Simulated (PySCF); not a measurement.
# C5H7NO2 at 3 levels of theory: results, times and hardware

C5H7NO2 (SMILES C=COC=CC(N)=O) has 15 atoms, and is taken here as neutral and with spin multiplicity 1. An NMR calculation at the PBE0/pcSseg-1 level (171 basis functions) finished in 21 s in PySCF, on 1 thread of an Intel Xeon Platinum 8581C (Emerald Rapids).

Neighbour distances include: C–O 1.22 to 1.36 Å, C–N 1.35 Å, C–C 1.32 to 1.48 Å, N–H 1.00 to 1.01 Å. NMR calculations, computed with PySCF 2.14.0 (with in-house routines). Settings: density fitting. Hardware for each run: 1 thread of an Intel Xeon Platinum 8581C (Emerald Rapids).
- HCTH407 (def2-SVPD, 222 functions): 42 s; mean C shielding 66.7 ppm, mean H shielding 26.14 ppm, HOMO–LUMO gap 3.81 eV
- OLYP (6-31++G**, 186 functions; continuum solvent, tetrahydrofuran; also field gradients and a triplet excitation): 24 s; mean C shielding 71.0 ppm, mean H shielding 25.89 ppm, HOMO–LUMO gap 3.95 eV
- PBE0 (pcSseg-1, 171 functions; also field gradients): 21 s; mean C shielding 49.3 ppm, mean H shielding 26.10 ppm, HOMO–LUMO gap 6.17 eV

No ratio to HCTH407/def2-SVPD is drawn for PBE0/pcSseg-1, since the runs differ in settings.

Times are wall-clock times, each measured once on a host shared with other jobs, which makes it rough. The results hold for the settings shown, and need not be converged.
